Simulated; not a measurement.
# Timings for C4H4O2S: r²SCAN and PBE0

C4H4O2S (SMILES Oc1ccc(S)o1) has 11 atoms, and is taken here as neutral and with spin multiplicity 3, which need not be its ground state. A run at the PBE0/def2-SVPD level (185 basis functions) took 16 s, on 2 threads of an Arm Neoverse V2.

Neighbour distances include: C–S 1.74 Å, C–O 1.33 to 1.40 Å, C–C 1.37 to 1.43 Å, S–H 1.36 Å. Single point, computed with an electronic-structure code. Settings: def2-SVPD (185 functions); unrestricted. PBE0 took 16 s on 2 threads of an Arm Neoverse V2. Result: energy −702.51065 hartree.

Another geometry was used too. Neighbour distances include: C–S 1.75 Å, C–O 1.34 to 1.36 Å, C–C 1.36 to 1.42 Å, S–H 1.33 Å. Single point, run with an electronic-structure code. Settings: def2-SVP (122 functions); unrestricted; no search from other starts. r²SCAN-D4 took 7.5 s on 2 threads of an Arm Neoverse V2. Result: energy −702.76311 hartree.

The PBE0/def2-SVPD run was launched with `dft run input.yaml --threads 2 --pin off --max-ram 5220MiB --events-out events.jsonl --progress --plain --runs-dir runs`.

Each time is the wall time of a single run on a shared host, where other jobs can slow it. The times of the program are those of a development build of December 2026. Unless noted, its times include a search for a lower state from other starts. Results belong to these settings; their convergence is not shown here.
